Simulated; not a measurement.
# Timings for Si3H3OCl: r²SCAN, CCSD(T) and more

Si3H3OCl (SMILES Cl[SiH]1[O+]=[Si-][SiH2]1) has 8 atoms, and is taken here as neutral and with spin multiplicity 1. A run at the CCSD(T)/def2-SVP level (101 basis functions) took 6.3 s, on 2 threads of an Intel Xeon 6975P-C (Granite Rapids). Every run below took under ten seconds.

Neighbour distances: Si–Cl 2.07 Å, Si–Si 2.33 to 2.50 Å, Si–O 1.69 to 1.71 Å, Si–H 1.49 to 1.50 Å. Single points, computed with an electronic-structure code. Each one ran with 2 threads of an Intel Xeon 6975P-C (Granite Rapids).
- PBE0 (def2-TZVPD, 242 functions; also forces): 7.2 s; energy −1405.26481 hartree, HOMO–LUMO gap 3.45 eV, dipole 1.64 D
- MP2 (def2-TZVPP, 241 functions; 21 frozen orbitals): 6.6 s; energy −1403.81293 hartree, correlation energy −0.75034 hartree
- CCSD(T) (def2-SVP, 101 functions; 21 frozen orbitals): 6.3 s; energy −1403.14301 hartree, correlation energy −0.65042 hartree

No ratio to PBE0/def2-TZVPD is drawn for MP2/def2-TZVPP or CCSD(T)/def2-SVP, since the runs differ in settings.

Another geometry was used too. Neighbour distances: Si–Cl 2.04 Å, Si–Si 2.33 to 2.41 Å, Si–O 1.65 to 1.68 Å, Si–H 1.46 to 1.48 Å. Single point, computed with an electronic-structure code. Settings: def2-SVP (101 functions); no search from other starts. r²SCAN-D4 took 1.2 s on 2 threads of an Intel Xeon 6975P-C (Granite Rapids). Result: energy −1405.14454 hartree, HOMO–LUMO gap 2.22 eV.

The CCSD(T)/def2-SVP run was launched with `dft run input.yaml --threads 2 --pin off --max-ram 4350MiB --events-out events.jsonl --progress --plain --runs-dir runs`.

Each time is the wall time of a single run on a shared host, where other jobs can slow it. The program was a development build of December 2026, and later builds may differ in speed. Unless noted, its times include a search for a lower state from other starts. The results hold for the settings shown, and need not be converged.
